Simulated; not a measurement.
# AsH3Se at 14 levels of theory: results, times and hardware

AsH3Se has 5 atoms, and is taken here as neutral and with spin multiplicity 5, which need not be its ground state. A run at the CCSDT(Q)/cc-pVDZ level (69 basis functions) needed 4.9 min, on 1 thread of an Intel Xeon at 2.5 GHz.

Neighbour distances: As–Se 2.66 Å, Se–H 1.47 Å, As–H 1.51 to 1.56 Å. Single points, run with an electronic-structure code. Settings: cc-pVDZ (69 functions). Each one ran with 1 thread of an Intel Xeon at 2.5 GHz.

| Method | Energy (hartree) | Correlation energy (hartree) | Dipole (D) | Wall time | Notes |
| --- | --- | --- | --- | --- | --- |
| LDA | −4632.15203 | – | – | 9.5 s | unrestricted |
| PBE | −4638.20767 | – | – | 12 s | unrestricted |
| B97M-V | −4638.05002 | – | – | 33 s | unrestricted |
| r²SCAN | −4638.88770 | – | 1.79 | 27 s | unrestricted; also forces |
| HF | −4635.49616 | – | – | 20 s | unrestricted |
| B3LYP | −4638.98544 | – | – | 12 s | unrestricted |
| PBE0 | −4638.35005 | – | 2.18 | 15 s | unrestricted; also forces |
| ωB97M-V | −4638.62187 | – | 2.51 | 44 s | unrestricted; also forces |
| B2PLYP | −4638.04516 | – | – | 10 s | 28 frozen orbitals; unrestricted |
| MP2 | −4635.72424 | −0.22809 | – | 46 s | 18 frozen orbitals; unrestricted; also forces |
| RPA@PBE | −4635.85309 | −0.40267 | – | 16 s | 28 frozen orbitals; unrestricted |
| SC-NEVPT2(8,7) | −4635.69298 | – | – | 1.9 min | frozen core; restricted open-shell; also forces |
| CCSD(T) | −4635.73759 | −0.25311 | – | 81 s | 28 frozen orbitals; restricted open-shell; also forces |
| CCSDT(Q) | −4635.73969 | −0.24353 | – | 4.9 min | 28 frozen orbitals; unrestricted |

No ratio to PBE is drawn for the higher levels, because of different settings or searches for a lower state.

The CCSDT(Q) run was launched with `dft run in.yaml --threads 1 --pin off --events-out ev --progress --plain --max-ram 2393MiB`.

Each time is the wall time of a single run on a host shared with other jobs, which makes it rough. The program was a development build of December 2026, and later builds may differ in speed. Unless noted, its times include a search for a lower state from other starts. Results belong to these settings; their convergence is not shown here.
